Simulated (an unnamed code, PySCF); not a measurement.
# C6H5NO2 at 4 levels of theory: results, times and hardware

C6H5NO2 (SMILES N#CC1C(=O)CCC1=O) has 14 atoms, and is taken here as neutral and with spin multiplicity 1. A run at the CCSD(T)/def2-SVP level (151 basis functions) finished in 50 s in the unnamed code, on 4 threads of an Arm Neoverse V2.

Neighbour distances: C–O 1.20 Å, C–N 1.16 Å, C–C 1.46 to 1.56 Å, C–H 1.10 Å. Single points, run with the unnamed code. Each one ran with 4 threads of an Arm Neoverse V2.

| Method | Basis | Energy (hartree) | Correlation energy (hartree) | Wall time | Notes |
| --- | --- | --- | --- | --- | --- |
| MP2 | def2-TZVPP (349 functions) | −436.02438 | −1.58313 | 12 s | 9 frozen orbitals |
| CCSD(T) | def2-SVP (151 functions) | −435.32222 | −1.38433 | 50 s | 9 frozen orbitals |

No ratio is drawn from the two times, since the runs differ in settings.

Another geometry was used too. Neighbour distances: C–O 1.19 Å, C–N 1.14 Å, C–C 1.44 to 1.53 Å, C–H 1.09 Å. NMR calculation with fields on a grid, run with PySCF 2.14.0 (with in-house routines). Settings: pcseg-1 (151 functions); density fitting; PBE0. Result: mean C shielding 87.4 ppm, mean H shielding 28.72 ppm, HOMO–LUMO gap 5.76 eV.

Neighbour distances: C–O 1.19 Å, C–N 1.14 Å, C–C 1.44 to 1.53 Å, C–H 1.09 Å. Single point, computed with the unnamed code. Settings: def2-SVP (151 functions); no search from other starts. r²SCAN-D4 took 2.4 s on 4 threads of an Arm Neoverse V2. Result: energy −436.24901 hartree.

The CCSD(T)/def2-SVP run was launched with `dft run input.yaml --threads 4 --pin off --max-ram 7830MiB --events-out events.jsonl --progress --plain --runs-dir runs`.

Times are wall-clock times, each measured once on a shared host, where other jobs can slow it. The times of the unnamed code are those of a development build of December 2026. Unless noted, its times include a search for a lower state from other starts. Results belong to these settings; their convergence is not shown here.
